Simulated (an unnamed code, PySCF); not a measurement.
C3H9NSi at 13 levels of theory: results, times and hardware

C3H9NSi (SMILES C[Si]N(C)C) has 14 atoms, and is taken here as neutral and with spin multiplicity 1. A run at the CCSD(T)/def2-TZVPP level (292 basis functions) took 3.8 min in the unnamed code, on 4 threads of an Arm Neoverse V2.

Neighbour distances: Si–N 1.72 Å, Si–C 1.91 Å, C–N 1.44 to 1.45 Å, C–H 1.09 to 1.10 Å. Single points, run with the unnamed code. Each one ran with 4 threads of an Arm Neoverse V2.

Method      Basis                       Energy (hartree)  Correlation energy (hartree)  HOMO–LUMO gap (eV)  Dipole (D)  Wall time  Notes
LDA         def2-TZVPP (292 functions)  −461.29502        –                             2.86                –           1.6 s
revPBE-D4   def2-TZVPP (292 functions)  −463.95941        –                             2.93                –           2.6 s
B97M-V      def2-TZVPP (292 functions)  −463.95938        –                             3.32                –           11 s
r²SCAN-D4   def2-TZVPP (292 functions)  −463.90495        –                             3.20                2.26        5.5 s      also forces
HSE06-D4    def2-TZVPP (292 functions)  −463.69474        –                             3.99                –           3.6 s
PBE0-D4     def2-TZVPP (292 functions)  −463.71243        –                             4.77                –           3.4 s
r²SCANh-D4  def2-TZVPP (292 functions)  −463.89619        –                             3.90                –           6.0 s
B2PLYP      def2-TZVPP (292 functions)  −463.75881        –                             –                   –           8.0 s      9 frozen orbitals
MP2         def2-QZVPP (568 functions)  −463.20323        −0.90663                      –                   –           33 s       9 frozen orbitals
RPA@PBE     def2-TZVPP (292 functions)  −463.66664        −1.44283                      –                   –           6.5 s      9 frozen orbitals
CCSD(T)     def2-TZVPP (292 functions)  −463.22230        −0.94304                      –                   –           3.8 min    9 frozen orbitals

On like hardware and at like settings, B2PLYP/def2-TZVPP took about 5.0 times as long as LDA/def2-TZVPP, RPA@PBE/def2-TZVPP about 4.1 times and CCSD(T)/def2-TZVPP about 140 times. No ratio to LDA/def2-TZVPP is drawn for r²SCAN-D4/def2-TZVPP or MP2/def2-QZVPP, since the runs differ in settings.

Neighbour distances: Si–N 1.72 Å, Si–C 1.91 Å, C–N 1.44 to 1.45 Å, C–H 1.09 to 1.10 Å. Single points, run with PySCF 2.14.0. Settings: cc-pVDZ (119 functions). Each one ran with 1 thread of an Intel Xeon Platinum 8259CL (Cascade Lake).

Method  Energy (hartree)  HOMO–LUMO gap (eV)  Dipole (D)  Notes
M06-L   −463.93257        3.29                2.33
B3LYP   −463.98251        4.45                2.17
B2PLYP  −463.63163        –                   –           9 frozen orbitals

The CCSD(T)/def2-TZVPP run was launched with:
    dft run in.yaml --threads 4 --pin off --events-out ev --progress --plain --max-ram 10444MiB

Each time is the wall time of a single run on a shared host, where other jobs can slow it. The times of the unnamed code are those of a development build of December 2026. Unless noted, its times include a search for a lower state from other starts. Results belong to these settings; their convergence is not shown here.
